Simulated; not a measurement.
# K2Ga: results and run times by method

The system is a crystal of composition K2Ga. A run at the r²SCAN level (6 atoms, 4×4×4 k mesh) needed 17 s, on 1 thread of an Arm Neoverse V2.

Starting cell: 6 atoms, space group Cmcm, edges of 6.525, 6.525 and 5.396 Å, angles of 90°, 90° and 129.1°, 29.70 Å³ per atom. Relaxation of cell and atoms, run with an electronic-structure code. Settings: plane waves to 420 eV with PAW; a 4×4×4 k mesh; no spin polarisation. PBEsol took 4.3 min on 1 thread of an Arm Neoverse V1. Result: relaxed volume 43.17 Å³/atom, no gap.

Another cell: 6 atoms, space group Cmcm, edges of 6.569, 6.569 and 5.423 Å, angles of 90°, 90° and 129°, 30.32 Å³ per atom. Single point with forces and stress, run with an electronic-structure code. Settings: plane waves to 500 eV with PAW; a 4×4×4 k mesh; no spin polarisation. r²SCAN took 17 s on 1 thread of an Arm Neoverse V2. Result: no gap, pressure 2.5 GPa, largest force 0.588 eV/Å.

The forces show that the atoms are well away from equilibrium.

The r²SCAN run was launched with `dft run input.yaml --threads 1 --pin off --max-ram 2560MiB --backend cpu --events-out ev --progress --plain --runs-dir out`.

Times are wall-clock times, each measured once on a host shared with other jobs, which makes it rough. The times of the program are those of a development build of December 2026. The results hold for the settings shown, and need not be converged.
